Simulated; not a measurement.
# YZr7O16 at 3 levels of theory: results, times and hardware

The system is a supercell of composition YZr7O16 with a charge of −1 per cell. A run at the HSE06 level (24 atoms, 1×1×1 shifted k mesh) took 8.0 s, on 8 threads of an Intel Xeon 6975P-C (Granite Rapids), building on an earlier run.

Cell: 24 atoms, edges of 7.358 Å, angles of 121°, 121° and 88.2°, 11.55 Å³ per atom. Single points with forces, run with an electronic-structure code. Settings: a 1×1×1 shifted k mesh; no spin polarisation. Each run used 8 threads of an Intel Xeon 6975P-C (Granite Rapids).
- PBE (plane waves to 550 eV with PAW (an earlier set)): 1.5 s; gap 4.64 eV, largest force 0.023 eV/Å
- r²SCAN (plane waves to 500 eV with PAW (an earlier set)): 2.0 s; gap 5.13 eV, largest force 0.083 eV/Å
- HSE06 (plane waves to 420 eV with PAW (an earlier set); started from an earlier run; also populations and analysis of states): 8.0 s; gap 6.32 eV, largest force 0.156 eV/Å

No ratio to PBE is drawn for r²SCAN or HSE06, since the runs differ in settings.

The HSE06 run was launched with `dft run input.yaml --threads 8 --pin off --max-ram 18841MiB --backend cpu --events-out ev --progress --plain --runs-dir out`.

Times are wall-clock times, each measured once on a shared host, where other jobs can slow it. The program was a development build of December 2026, and later builds may differ in speed. Gaps lie between the cell's highest filled and lowest empty level on the k mesh. The 1×1×1 mesh is coarse, and a denser one would cost more. Results belong to these settings; their convergence is not shown here.
